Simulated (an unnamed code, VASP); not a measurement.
# What r²SCAN cost for BaAg2SbSe4

The system is a crystal of composition BaAg2SbSe4. A relaxation of cell and atoms at the r²SCAN level (8 atoms, 5×5×5 k mesh) needed 8.2 min in the unnamed code, on 2 threads of an Arm Neoverse V2, building on an earlier run.

Starting cell: 8 atoms, space group I222, edges of 6.622 Å, angles of 115.2°, 111.2° and 102.2°, 27.57 Å³ per atom. Relaxation of cell and atoms, computed with the unnamed code. Further output: DOS, Bader charges, populations and fields on a grid. Settings: plane waves to 500 eV with PAW; a 5×5×5 k mesh; no spin polarisation; started from an earlier run. r²SCAN took 8.2 min on 2 threads of an Arm Neoverse V2. Result: relaxed volume 28.96 Å³/atom, no gap.

Starting cell: 8 atoms, space group I222, edges of 6.774 Å, angles of 115.2°, 111.2° and 102.2°, 29.51 Å³ per atom. Relaxation of cell and atoms, computed with VASP 6.6.1. Settings: plane waves to 500 eV with PAW (Ag, Ba_sv, Sb, Se); a 5×5×5 k mesh; no spin polarisation; PBE. Result: relaxed volume 29.78 Å³/atom, no gap.

The r²SCAN run was launched with `dft run input.yaml --threads 2 --pin off --max-ram 2560MiB --backend cpu --events-out ev --progress --plain --runs-dir out`.

Times are wall-clock times, each measured once on a host shared with other jobs, which makes it rough. The times of the unnamed code are those of a development build of December 2026. The results hold for the settings shown, and need not be converged.
